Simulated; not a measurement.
# The cost of calculations on C3H2OS

C3H2OS (SMILES C#CSC=O) has 7 atoms, and is taken here as neutral and with spin multiplicity 1. A run at the CCSD(T)/def2-TZVPP level (194 basis functions) finished in 34 s, on 2 threads of an AMD EPYC 9R45 (Zen 5).

Neighbour distances: C–S 1.67 to 1.79 Å, C–O 1.19 Å, C–C 1.20 Å, C–H 1.06 to 1.11 Å. Single points, run with an electronic-structure code. Each run used 2 threads of an AMD EPYC 9R45 (Zen 5).

| Method | Basis | Energy (hartree) | Correlation energy (hartree) | HOMO–LUMO gap (eV) | Dipole (D) | Wall time | Notes |
| --- | --- | --- | --- | --- | --- | --- | --- |
| LDA | def2-TZVPP (194 functions) | −585.97900 | – | 3.86 | – | 0.70 s |  |
| BLYP-D4 | def2-TZVPP (194 functions) | −588.91326 | – | 3.92 | – | 1.2 s |  |
| B97M-V | def2-TZVPP (194 functions) | −588.81985 | – | 4.47 | – | 4.5 s |  |
| r²SCAN-D4 | def2-TZVPP (194 functions) | −588.81022 | – | 4.32 | 1.26 | 2.6 s | also forces |
| HSE06-D4 | def2-TZVPP (194 functions) | −588.56546 | – | 5.28 | – | 1.8 s |  |
| PBE0-D4 | def2-TZVPP (194 functions) | −588.58243 | – | 6.06 | – | 1.6 s |  |
| r²SCAN0-D4 | def2-TZVPP (194 functions) | −588.77118 | – | 6.31 | – | 2.6 s |  |
| PBE-QIDH | def2-TZVPP (194 functions) | −588.45607 | – | – | – | 3.3 s | 9 frozen orbitals |
| MP2 | def2-QZVPP (358 functions) | −588.10004 | −0.91925 | – | – | 11 s | 9 frozen orbitals |
| RPA@PBE | def2-TZVPP (194 functions) | −588.44782 | −1.34814 | – | – | 3.0 s | 9 frozen orbitals |
| CCSD(T) | def2-TZVPP (194 functions) | −588.08223 | −0.92072 | – | – | 34 s | 9 frozen orbitals |

On like hardware and at like settings, PBE-QIDH/def2-TZVPP took about 2.7 times as long as BLYP-D4/def2-TZVPP, RPA@PBE/def2-TZVPP about 2.5 times and CCSD(T)/def2-TZVPP about 28 times. No ratio to BLYP-D4/def2-TZVPP is drawn for r²SCAN-D4/def2-TZVPP or MP2/def2-QZVPP, since the runs differ in settings.

The CCSD(T)/def2-TZVPP run was launched with `dft run in.yaml --threads 2 --pin off --events-out ev --progress --plain --max-ram 4352MiB`.

Each time is the wall time of a single run on a shared host, where other jobs can slow it. The program was a development build of December 2026, and later builds may differ in speed. Unless noted, its times include a search for a lower state from other starts. Results belong to these settings; their convergence is not shown here.
